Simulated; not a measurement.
# The cost of calculations on CsSnI3

The system is a crystal of composition CsSnI3. A run at the HSE06 level (10 atoms, 2×2×2 k mesh) took 62 s, on one NVIDIA H100 GPU and 2 threads of an AMD EPYC 7R13 (Zen 3).

Cell: 10 atoms, space group P4/mbm, edges of 8.668, 8.668 and 6.333 Å, angles of 90°, 47.59 Å³ per atom. Single points with forces, stress and bands on a path, computed with an electronic-structure code. Settings: no spin polarisation.
- PBE (plane waves to 420 eV with PAW; 4×4×4 mesh): 48 s on 2 threads of an AMD EPYC 7R13 (Zen 3); gap 0.49 eV, pressure 0.5 GPa, largest force 0.022 eV/Å
- r²SCAN (plane waves to 500 eV with PAW; 4×4×4 mesh; also fields on a grid): 36 s on 2 threads of an AMD EPYC 7R13 (Zen 3); gap 0.62 eV, pressure 0.0 GPa, largest force 0.000 eV/Å
- HSE06 (plane waves to 420 eV with PAW; 2×2×2 mesh; also fields on a grid): 62 s on one NVIDIA H100 GPU and 2 threads of an AMD EPYC 7R13 (Zen 3); gap 0.94 eV, pressure 0.6 GPa, largest force 0.034 eV/Å
- PBE0 (plane waves to 420 eV with PAW; 2×2×2 mesh): 43 s on one NVIDIA H100 GPU and 2 threads of an AMD EPYC 7R13 (Zen 3); gap 1.58 eV, pressure 0.6 GPa, largest force 0.037 eV/Å

No ratio to PBE is drawn for r²SCAN, HSE06 or PBE0, since the runs differ in hardware or settings.

Starting cell: 10 atoms, space group P4/mbm, edges of 8.718, 8.718 and 6.191 Å, angles of 90°, 47.05 Å³ per atom. Relaxations of cell and atoms, computed with an electronic-structure code. Settings: no spin polarisation.
- PBE (plane waves to 420 eV with PAW; 4×4×6 mesh): 18 min on 1 thread of an Intel Xeon at 2.5 GHz (Skylake/Cascade Lake); relaxed volume 48.87 Å³/atom, gap 0.62 eV
- r²SCAN (plane waves to 500 eV with PAW (an earlier set); 4×4×4 mesh): 1.8 min on 4 threads of an Intel Xeon 6975P-C (Granite Rapids); relaxed volume 47.63 Å³/atom, gap 0.62 eV

No cost ratio is given, since the runs differ in hardware and settings.

The r²SCAN (relaxation) run was launched with `dft run input.yaml --threads 4 --pin off --max-ram 10240MiB --backend cpu --events-out ev --progress --plain --runs-dir out`.

Times are wall-clock times, each measured once on a host shared with other jobs, which makes it rough. Other jobs may have used the GPU too. The program was a development build of December 2026, and later builds may differ in speed. Gaps are read on the k mesh, which can miss the band edges. The results hold for the settings shown, and need not be converged.
